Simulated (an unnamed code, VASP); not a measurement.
# EuI2 at 4 levels of theory: results, times and hardware

The system is a crystal of composition EuI2. A run at the HSE06 level (3 atoms, 4×4×4 k mesh) took 94 s in the unnamed code, on 2 threads of an Arm Neoverse V1, building on an earlier run.

Cell: 3 atoms, space group Fm-3m, edges of 5.666 Å, angles of 60°, 42.88 Å³ per atom. Single points with forces, stress and populations, run with the unnamed code. Settings: plane waves to 420 eV with PAW. Each run used 2 threads of an Arm Neoverse V1.
- PBE+U (6×6×6 mesh; U = 6 eV on Eu; no spin polarisation): 9.6 s; no gap, pressure −2.0 GPa
- HSE06 (4×4×4 mesh; spin-polarised; started from an earlier run; also fields on a grid): 94 s; gap 3.18 eV, pressure −0.2 GPa, net moment 7.00 μB

No cost ratio is given, since the runs differ in settings.

Another cell: 3 atoms, space group Fm-3m, edges of 5.711 Å, angles of 60°, 43.91 Å³ per atom. Single points with populations and fields on a grid, computed with VASP 6.6.1. Settings: a 4×4×4 k mesh; spin-polarised.
- LDA (plane waves to 600 eV with PAW (Eu, I)): gap 0.64 eV, pressure −3.2 GPa, net moment 7.00 μB
- r²SCAN+U (plane waves to 800 eV with PAW (Eu, I); U = 1 eV on Eu): gap 1.53 eV, pressure −0.9 GPa, net moment 7.00 μB

The HSE06 run was launched with `dft run input.yaml --threads 2 --pin off --max-ram 2662MiB --backend cpu --events-out ev --progress --plain --runs-dir out`.

Each time is the wall time of a single run on a host shared with other jobs, which makes it rough. The unnamed code was a development build of December 2026, and later builds may differ in speed. With spin, its times can include a search for a lower state. Gaps are read on the k mesh, which can miss the band edges. Results belong to these settings; their convergence is not shown here.
